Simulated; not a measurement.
# Timings for C2HFInO: r²SCAN, MP2 and more

C2HFInO (SMILES O=C=[CH][In][F]) has 6 atoms, and is taken here as neutral and with spin multiplicity 2. A run at the MP2/def2-TZVPP level (188 basis functions) finished in 11 s, on 2 threads of an Arm Neoverse N1.

Neighbour distances include: In–F 1.99 Å, In–C 2.19 Å, C–O 1.17 Å, C–C 1.31 Å. Single points, computed with an electronic-structure code. Settings: unrestricted; core potential. Hardware for each run: 2 threads of an Arm Neoverse N1.
- PBE0 (def2-TZVPD, 219 functions; also forces): 21 s; energy −441.84427 hartree, dipole 1.44 D
- MP2 (def2-TZVPP, 188 functions; 8 frozen orbitals): 11 s; energy −440.97320 hartree, correlation energy −1.04170 hartree
- CCSD(T) (def2-SVP, 87 functions; 8 frozen orbitals): 45 s; energy −440.33641 hartree, correlation energy −0.72275 hartree

No ratio to PBE0/def2-TZVPD is drawn for MP2/def2-TZVPP or CCSD(T)/def2-SVP, since the runs differ in settings.

Another geometry was used too. Neighbour distances include: In–F 2.06 Å, In–C 2.53 Å, C–O 1.17 Å, C–C 1.28 Å. Single point, computed with an electronic-structure code. Settings: def2-SVP (87 functions); unrestricted; no search from other starts; core potential. r²SCAN-D4 took 6.0 s on 2 threads of an Arm Neoverse N1. Result: energy −441.72979 hartree.

The MP2/def2-TZVPP run was launched with `dft run input.yaml --threads 2 --pin off --max-ram 4350MiB --events-out events.jsonl --progress --plain --runs-dir runs`.

Each time is the wall time of a single run on a shared host, where other jobs can slow it. The program was a development build of December 2026, and later builds may differ in speed. Unless noted, its times include a search for a lower state from other starts. Results belong to these settings; their convergence is not shown here.
